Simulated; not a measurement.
# C4H6F2O2 at 2 levels of theory: results, times and hardware

C4H6F2O2 (SMILES CC1OCC(F)(F)O1) has 14 atoms, and is taken here as neutral and with spin multiplicity 1. A run at the r²SCAN-D4/def2-SVP level (142 basis functions) finished in 1.7 s, on 4 threads of an Arm Neoverse V2. Every run below took under ten seconds.

Neighbour distances: C–F 1.35 to 1.36 Å, C–O 1.35 to 1.43 Å, C–C 1.51 to 1.54 Å, C–H 1.08 to 1.11 Å. Single points, computed with an electronic-structure code. Each one ran with 4 threads of an Arm Neoverse V2.
- r²SCAN-D4 (def2-SVP, 142 functions; no search from other starts): 1.7 s; energy −505.54241 hartree
- HF (STO-3G, 46 functions): 0.16 s; energy −496.92072 hartree

No cost ratio is given, since the runs differ in settings.

The r²SCAN-D4/def2-SVP run was launched with `dft run input.yaml --threads 4 --pin off --max-ram 7830MiB --events-out events.jsonl --progress --plain --runs-dir runs`.

Each time is the wall time of a single run on a host shared with other jobs, which makes it rough. The program was a development build of December 2026, and later builds may differ in speed. Unless noted, its times include a search for a lower state from other starts. Results belong to these settings; their convergence is not shown here.
